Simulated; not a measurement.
# The cost of calculations on C5H12Si

C5H12Si (SMILES C=C(C)C(C)[SiH3]) has 18 atoms, and is taken here as neutral and with spin multiplicity 1. A run at the r²SCAN-D4/def2-SVP level (148 basis functions) took 1.9 s, on 4 threads of an Arm Neoverse V1. Every run below took under ten seconds.

Neighbour distances: Si–C 1.92 Å, C–C 1.33 to 1.53 Å, Si–H 1.46 to 1.47 Å, C–H 1.08 to 1.10 Å. Single points, computed with an electronic-structure code. Each run used 4 threads of an Arm Neoverse V1.

| Method | Basis | Energy (hartree) | Wall time | Notes |
| --- | --- | --- | --- | --- |
| r²SCAN-D4 | def2-SVP (148 functions) | −486.83138 | 1.9 s | no search from other starts |
| HF | STO-3G (46 functions) | −479.59844 | 0.20 s |  |

No ratio is drawn from the two times, since the runs differ in settings.

The r²SCAN-D4/def2-SVP run was launched with `dft run input.yaml --threads 4 --pin off --max-ram 7830MiB --events-out events.jsonl --progress --plain --runs-dir runs`.

Each time is the wall time of a single run on a host shared with other jobs, which makes it rough. The times of the program are those of a development build of December 2026. Unless noted, its times include a search for a lower state from other starts. The results hold for the settings shown, and need not be converged.
